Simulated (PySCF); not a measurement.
# C2H8LaO2 at 4 levels of theory: results, times and hardware

C2H8LaO2 has 13 atoms, and is taken here with a charge of +3 and with spin multiplicity 1. A run at the B3LYP level (129 basis functions) finished in 10 s in PySCF, on 2 threads of an Arm Neoverse V1, building on an earlier run.

Neighbour distances include: La–O 2.31 Å, La–C 3.49 Å, C–O 1.54 Å, O–H 1.00 Å. Single points with forces, run with PySCF 2.14.0. Settings: La lcecp-1-SVP with ECP46, O def2-SVP, H def2-SVP, C def2-SVP (129 functions); density fitting; started from an earlier run. Each run used 2 threads of an Arm Neoverse V1.

| Method | Energy (hartree) | HOMO–LUMO gap (eV) | Wall time |
| --- | --- | --- | --- |
| BP86 | −261.81911 | 3.51 | 10 s |
| revPBE | −261.73363 | 3.47 | 12 s |
| B3LYP | −261.77745 | 5.27 | 10 s |
| PBE0 | −261.49808 | 5.76 | 10 s |

No ratio to BP86 is drawn for B3LYP or PBE0, because of a start from an earlier run.

The B3LYP run was launched with `OMP_NUM_THREADS=2 python run.py`.

Each time is the wall time of a single run on a shared host, where other jobs can slow it. The results hold for the settings shown, and need not be converged.
